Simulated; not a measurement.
# How long does CCSD(T) take for C3H5ClF2Si?

C3H5ClF2Si (SMILES C=C(CCl)[SiH](F)F) has 12 atoms, and is taken here as neutral and with spin multiplicity 1. A run at the CCSD(T)/def2-SVP level (131 basis functions) needed 20 s, on 4 threads of an Arm Neoverse V1. Every run below took under a minute.

Neighbour distances include: C–Cl 1.82 Å, Si–F 1.62 Å, Si–C 1.86 Å, C–C 1.34 to 1.50 Å. Single points, computed with an electronic-structure code. Each run used 4 threads of an Arm Neoverse V1.
- MP2 (def2-TZVPP, 309 functions; 15 frozen orbitals): 8.1 s; energy −1065.40327 hartree, correlation energy −1.29404 hartree
- CCSD(T) (def2-SVP, 131 functions; 15 frozen orbitals): 20 s; energy −1064.53090 hartree, correlation energy −1.07933 hartree

No ratio is drawn from the two times, since the runs differ in settings.

Another geometry was used too. Neighbour distances include: C–Cl 1.79 Å, Si–F 1.60 Å, Si–C 1.88 Å, C–C 1.33 to 1.50 Å. Single point, computed with an electronic-structure code. Settings: def2-SVP (131 functions); no search from other starts. r²SCAN-D4 took 1.9 s on 4 threads of an Arm Neoverse V1. Result: energy −1066.12023 hartree.

The CCSD(T)/def2-SVP run was launched with `dft run input.yaml --threads 4 --pin off --max-ram 7830MiB --events-out events.jsonl --progress --plain --runs-dir runs`.

Times are wall-clock times, each measured once on a shared host, where other jobs can slow it. The program was a development build of December 2026, and later builds may differ in speed. Unless noted, its times include a search for a lower state from other starts. The results hold for the settings shown, and need not be converged.
